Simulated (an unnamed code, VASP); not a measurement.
# How long does r²SCAN take for Ta19W?

The system is a slab of composition Ta19W. A relaxation of the atoms at the r²SCAN+rVV10 level (20 atoms, 8×8×1 k mesh) finished in 5.6 min in the unnamed code, on 4 threads of an Intel Xeon Platinum 8488C (Sapphire Rapids).

Starting cell: 20 atoms, edges of 5.707, 5.707 and 21.319 Å, angles of 90°, 90° and 109.5°. Relaxation of the atoms, run with the unnamed code. Further output: fields on a grid. Settings: plane waves to 500 eV with PAW (an earlier set); an 8×8×1 k mesh; no spin polarisation. r²SCAN+rVV10 took 5.6 min on 4 threads of an Intel Xeon Platinum 8488C (Sapphire Rapids). Result: no gap.

Another structure of this composition, at the start: 20 atoms, edges of 5.682, 5.682 and 21.278 Å, angles of 90°, 90° and 109.5°. Relaxation of the atoms, computed with VASP 6.6.1. Settings: plane waves to 450 eV with PAW (Ta_pv, W_sv); a 5×5×1 k mesh; no spin polarisation; PBEsol. Result: no gap.

The r²SCAN+rVV10 run was launched with `dft run input.yaml --threads 4 --pin off --max-ram 10240MiB --backend cpu --events-out ev --progress --plain --runs-dir out`.

Times are wall-clock times, each measured once on a shared host, where other jobs can slow it. The times of the unnamed code are those of a development build of December 2026. The results hold for the settings shown, and need not be converged.
